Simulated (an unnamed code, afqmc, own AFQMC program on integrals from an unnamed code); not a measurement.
# How long does CCSDT(Q) take for NbO?

NbO has 2 atoms, and is taken here as neutral and with spin multiplicity 2. A run at the CCSDT(Q)/def2-TZVPP level (87 basis functions) needed 55 s in the unnamed code, on one NVIDIA H100 GPU and 2 threads of an AMD EPYC 7R13 (Zen 3).

Neighbour distances: Nb–O 1.67 Å. Single points, computed with the unnamed code. Settings: def2-TZVPP (87 functions); core potential.

| Method | Energy (hartree) | Correlation energy (hartree) | Wall time | Hardware | Notes |
| --- | --- | --- | --- | --- | --- |
| PBE | −132.14012 | – | 9.5 s | 1 thread, AMD EPYC 7R13 (Zen 3) | unrestricted |
| r²SCAN | −132.18585 | – | 8.0 s | 1 thread, AMD EPYC 7R13 (Zen 3) | unrestricted |
| HF | −131.24421 | – | 6.0 s | 1 thread, AMD EPYC 7R13 (Zen 3) | unrestricted |
| B3LYP | −132.20794 | – | 15 s | 1 thread, AMD EPYC 7R13 (Zen 3) | unrestricted |
| PBE0 | −132.09239 | – | 16 s | 1 thread, AMD EPYC 7R13 (Zen 3) | unrestricted |
| ωB97M-V | −132.07094 | – | 1.7 min | 1 thread, AMD EPYC 7R13 (Zen 3) | unrestricted |
| B2PLYP | −131.97610 | – | 32 s | 1 thread, AMD EPYC 7R13 (Zen 3) | 5 frozen orbitals; unrestricted |
| RPA@PBE | −131.78400 | −0.58579 | 14 s | 1 thread, AMD EPYC 7R13 (Zen 3) | 5 frozen orbitals; unrestricted |
| CCSD(T) | −131.62086 | −0.40722 | 32 s | 1 × NVIDIA H100 + 2 threads, AMD EPYC 7R13 (Zen 3) | 5 frozen orbitals; restricted open-shell |
| CCSDT(Q) | −131.62046 | −0.40682 | 55 s | 1 × NVIDIA H100 + 2 threads, AMD EPYC 7R13 (Zen 3) | 5 frozen orbitals; restricted open-shell |

No ratio to PBE is drawn for the higher levels, because of different hardware or settings or searches for a lower state. ⟨S²⟩ of the unrestricted determinant reaches 1.76, against 0.75 for a pure spin state. CCSDT(Q) lies 0.40 millihartree above CCSD(T).

The geometry is the same as above. Single point, run with afqmc (an in-house AFQMC program). Settings: def2-TZVP (71 functions); restricted open-shell; 11 correlated electrons; integrals made beforehand. AFQMC/CISD (phaseless, with the CISD trial state; statistical error 0.42 millihartree) result: energy −131.60552 hartree.

Neighbour distances: Nb–O 1.67 Å. Single points, computed with the unnamed code. Settings: def2-QZVPP (138 functions); unrestricted; core potential. Each one ran with one NVIDIA H100 GPU and 2 threads of an AMD EPYC 7R13 (Zen 3).

| Method | Energy (hartree) | Wall time | Notes |
| --- | --- | --- | --- |
| PBE | −132.14656 | 5.0 s |  |
| r²SCAN | −132.19173 | 2.6 s |  |
| PBE0 | −132.09849 | 5.5 s |  |
| B2PLYP | −131.98877 | 17 s | 5 frozen orbitals |

No ratio to PBE is drawn for r²SCAN, PBE0 or B2PLYP, because of searches for a lower state. ⟨S²⟩ of the unrestricted determinant reaches 1.75, against 0.75 for a pure spin state.

The CCSDT(Q)/def2-TZVPP run was launched with `dft run in.yaml --threads 2 --pin off --events-out ev --progress --plain --max-ram 24576MiB --backend cuda --devices 0, --max-vram 18GiB`.

Times are wall-clock times, each measured once on a shared host, where other jobs can slow it. Other jobs may have used the GPU too. The unnamed code was a development build of December 2026, and later builds may differ in speed. Unless noted, its times include a search for a lower state from other starts. Results belong to these settings; their convergence is not shown here.
